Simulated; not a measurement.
# Li3Ir3Ni: results and run times by method

The system is a crystal of composition Li3Ir3Ni. A run at the r²SCAN level (7 atoms, 6×6×8 k mesh) took 26 s, on 1 thread of an Intel Xeon Platinum 8488C (Sapphire Rapids).

Cell: 7 atoms, space group P-62m, edges of 5.132, 5.132 and 4.560 Å, angles of 90°, 90° and 120°, 14.85 Å³ per atom. Single points with forces and stress, computed with an electronic-structure code. Settings: a 6×6×8 k mesh; no spin polarisation. Each run used 1 thread of an Intel Xeon Platinum 8488C (Sapphire Rapids).

| Method | Basis | Gap (eV) | Pressure (GPa) | Largest force (eV/Å) | Wall time | Notes |
| --- | --- | --- | --- | --- | --- | --- |
| PBE | PAW, 420 eV | none | 0.0 | 0.001 | 2.3 min | also bands on a path, DOS, Bader charges, populations and fields on a grid |
| r²SCAN | PAW, 500 eV | none | −3.4 | 0.035 | 26 s |  |

No ratio is drawn from the two times, since the runs differ in settings.

The r²SCAN run was launched with `dft run input.yaml --threads 1 --pin off --max-ram 2560MiB --backend cpu --events-out ev --progress --plain --runs-dir out`.

Each time is the wall time of a single run on a shared host, where other jobs can slow it. The times of the program are those of a development build of December 2026. The results hold for the settings shown, and need not be converged.
